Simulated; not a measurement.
# How long does CCSD(T) take for CH4AlBO?

CH4AlBO (SMILES [CH3][AlH][B]=O) has 8 atoms, and is taken here as neutral and with spin multiplicity 1. A run at the CCSD(T)/def2-TZVP level (154 basis functions) took 29 s, on 1 thread of an AMD EPYC 7R43 (Zen 3).

Neighbour distances include: Al–C 1.98 Å, Al–B 2.09 Å, B–O 1.19 Å, Al–H 1.56 Å. Single points, run with an electronic-structure code. Each one ran with 1 thread of an AMD EPYC 7R43 (Zen 3).

| Method | Basis | Energy (hartree) | Wall time | Notes |
| --- | --- | --- | --- | --- |
| r²SCAN-D4 | def2-SVP (80 functions) | −382.76465 | 2.0 s | no search from other starts |
| HF | STO-3G (28 functions) | −377.03147 | 0.22 s |  |

No ratio is drawn from the two times, since the runs differ in settings.

Another geometry was used too. Neighbour distances include: Al–C 1.96 Å, Al–B 2.12 Å, B–O 1.21 Å, Al–H 1.59 Å. Single point, computed with an electronic-structure code. Settings: def2-TZVP (154 functions). CCSD(T) (8 frozen orbitals) took 29 s on 1 thread of an AMD EPYC 7R43 (Zen 3). Result: energy −382.39072 hartree, correlation energy −0.61856 hartree.

The CCSD(T)/def2-TZVP run was launched with `dft run input.yaml --threads 1 --pin off --max-ram 2610MiB --events-out events.jsonl --progress --plain --runs-dir runs`.

Each time is the wall time of a single run on a host shared with other jobs, which makes it rough. The program was a development build of December 2026, and later builds may differ in speed. Unless noted, its times include a search for a lower state from other starts. The results hold for the settings shown, and need not be converged.
